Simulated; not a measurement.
# The cost of calculations on C3HF5

C3HF5 (SMILES FC(F)=CC(F)(F)F) has 9 atoms, and is taken here as neutral and with spin multiplicity 3, which need not be its ground state. A run at the PBE0/def2-SVPD level (183 basis functions) needed 10 s, on 2 threads of an Arm Neoverse V1.

Neighbour distances: C–F 1.30 to 1.34 Å, C–C 1.33 to 1.49 Å, C–H 1.09 Å. Single point, computed with an electronic-structure code. Settings: def2-SVPD (183 functions); unrestricted. PBE0 took 10 s on 2 threads of an Arm Neoverse V1. Result: energy −612.91738 hartree.

Another geometry was used too. Neighbour distances: C–F 1.31 to 1.34 Å, C–C 1.32 to 1.50 Å, C–H 1.08 Å. Single point, computed with an electronic-structure code. Settings: def2-SVP (117 functions); unrestricted; no search from other starts. r²SCAN-D4 took 5.4 s on 2 threads of an Arm Neoverse V1. Result: energy −613.20549 hartree.

The PBE0/def2-SVPD run was launched with `dft run input.yaml --threads 2 --pin off --max-ram 5220MiB --events-out events.jsonl --progress --plain --runs-dir runs`.

Each time is the wall time of a single run on a shared host, where other jobs can slow it. The program was a development build of December 2026, and later builds may differ in speed. Unless noted, its times include a search for a lower state from other starts. Results belong to these settings; their convergence is not shown here.
